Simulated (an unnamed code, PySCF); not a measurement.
# How long does B3LYP take for C3H7ClOSi?

C3H7ClOSi (SMILES CC=C(Cl)O[SiH3]) has 13 atoms, and is taken here as neutral and with spin multiplicity 1. An NMR calculation at the B3LYP/pcSseg-1 level (151 basis functions) took 14 s in PySCF, on 1 thread of an Arm Neoverse V1.

Neighbour distances include: C–Cl 1.75 Å, Si–O 1.69 Å, C–O 1.33 Å, C–C 1.34 to 1.49 Å. NMR calculations, computed with PySCF 2.14.0 (with in-house routines). Settings: pcSseg-1 (151 functions); density fitting. Hardware for each run: 1 thread of an Arm Neoverse V1.

| Method | Mean C shielding (ppm) | Mean H shielding (ppm) | HOMO–LUMO gap (eV) | Wall time |
| --- | --- | --- | --- | --- |
| LDA | 90.2 | 27.13 | 4.49 | 17 s |
| PBE | 92.0 | 27.61 | 4.60 | 22 s |
| B3LYP | 88.9 | 27.91 | 6.29 | 14 s |
| PBE0 | 95.2 | 27.75 | 6.69 | 13 s |
| WP04 | 80.4 | 28.39 | 6.11 | 13 s |

At the same numerical settings on the same kind of machine, B3LYP took about 0.67 times as long as PBE. A ratio under one can come from fewer iterations or a quieter host. No ratio to PBE is drawn for PBE0 or WP04, because of possibly different loads on the hosts.

Another geometry was used too. Neighbour distances include: C–Cl 1.74 Å, Si–O 1.64 Å, C–O 1.33 Å, C–C 1.33 to 1.49 Å. Single point, computed with the unnamed code. Settings: def2-SVP (127 functions); no search from other starts. r²SCAN-D4 result: energy −942.90329 hartree.

The r²SCAN-D4/def2-SVP run was launched with `dft run input.yaml --threads 2 --pin off --max-ram 4350MiB --events-out events.jsonl --progress --plain --runs-dir runs`.

Each time is the wall time of a single run on a host shared with other jobs, which makes it rough. Results belong to these settings; their convergence is not shown here.
